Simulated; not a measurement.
# The cost of calculations on Al2BH5O

Al2BH5O has 9 atoms, and is taken here as neutral and with spin multiplicity 1. A run at the CCSD(T)/def2-TZVPP level (216 basis functions) finished in 57 s, on 2 threads of an Arm Neoverse V2. Every run below took under a minute.

Neighbour distances include: Al–Al 3.02 Å, Al–O 1.78 Å, Al–B 2.16 Å, B–O 1.32 Å. Single points, run with an electronic-structure code. Settings: def2-TZVPP (216 functions). Each run used 2 threads of an Arm Neoverse V2.
- PBE-D4: 2.4 s; energy −587.63514 hartree
- r²SCAN-D4: 5.5 s; energy −587.92769 hartree
- B3LYP-D4: 2.8 s; energy −588.10835 hartree
- PBE0-D4: 3.4 s; energy −587.69016 hartree, HOMO–LUMO gap 4.17 eV
- ωB97M-V: 11 s; energy −587.95955 hartree
- CCSD(T) (12 frozen orbitals): 57 s; energy −586.96486 hartree, correlation energy −0.56272 hartree

With matching settings and hardware, r²SCAN-D4 took about 2.3 times as long as PBE-D4, ωB97M-V about 4.6 times and CCSD(T) about 24 times.

The CCSD(T) run was launched with `dft run in.yaml --threads 2 --pin off --events-out ev --progress --plain --max-ram 4352MiB`.

Each time is the wall time of a single run on a shared host, where other jobs can slow it. The times of the program are those of a development build of December 2026. Unless noted, its times include a search for a lower state from other starts. Results belong to these settings; their convergence is not shown here.
